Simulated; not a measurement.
# Timings for Be7H24O7: PBE and PBE0

Be7H24O7 has 38 atoms, and is taken here as neutral and with spin multiplicity 3, which need not be its ground state. A run at the PBE0-D4/def2-SVP level (281 basis functions) needed 56 s, on 4 threads of an AMD EPYC 7B13 (Zen 3). Every run below took under a minute.

Neighbour distances include: Be–O 1.61 to 1.91 Å, Be–Be 2.22 to 2.24 Å, O–H 0.97 to 1.07 Å, Be–H 1.36 to 1.56 Å. No bond of normal length joins Be7H20O7, H, H2 and H, which come within 0.80 Å. Single points, run with an electronic-structure code. Settings: def2-SVP (281 functions); unrestricted; no search from other starts. Each run used 4 threads of an AMD EPYC 7B13 (Zen 3).
- PBE-D4 (started from an earlier run): 37 s; energy −643.07733 hartree
- PBE0-D4: 56 s; energy −643.11166 hartree

No cost ratio is given, since the runs differ in settings.

The PBE0-D4 run was launched with `dft run in.yaml --threads 4 --pin off --events-out ev --progress --plain --max-ram 6963MiB`.

Each time is the wall time of a single run on a shared host, where other jobs can slow it. The program was a development build of December 2026, and later builds may differ in speed. Results belong to these settings; their convergence is not shown here.
